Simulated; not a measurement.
# The cost of calculations on Ti2Cd

The system is a crystal of composition Ti2Cd. A run at the r²SCAN level (6 atoms, 10×10×4 k mesh) finished in 4.1 min, on 1 thread of an Arm Neoverse V1. Every run below took under five minutes.

Cell: 6 atoms, space group P4/mmm, edges of 2.910, 2.910 and 13.057 Å, angles of 90°, 18.43 Å³ per atom. Single points with forces, stress and populations, run with an electronic-structure code. Settings: a 10×10×4 k mesh; spin-polarised. Hardware for each run: 1 thread of an Arm Neoverse V1.

| Method | Basis | Gap (eV) | Pressure (GPa) | Largest force (eV/Å) | Net moment (μB) | Wall time | Notes |
| --- | --- | --- | --- | --- | --- | --- | --- |
| PBE | PAW, 420 eV | none | 0.0 | 0.010 | 0.99 | 3.0 min | also bands on a path, DOS, Bader charges and fields on a grid |
| r²SCAN | PAW, 500 eV | none | −1.4 | 0.105 | 0.82 | 4.1 min |  |

No cost ratio is given, since the runs differ in settings.

The r²SCAN run was launched with `dft run input.yaml --threads 1 --pin off --max-ram 2560MiB --backend cpu --events-out ev --progress --plain --runs-dir out`.

Each time is the wall time of a single run on a shared host, where other jobs can slow it. The program was a development build of December 2026, and later builds may differ in speed. With spin, its times can include a search for a lower state. Some runs may not have reached the lowest state. Results belong to these settings; their convergence is not shown here.
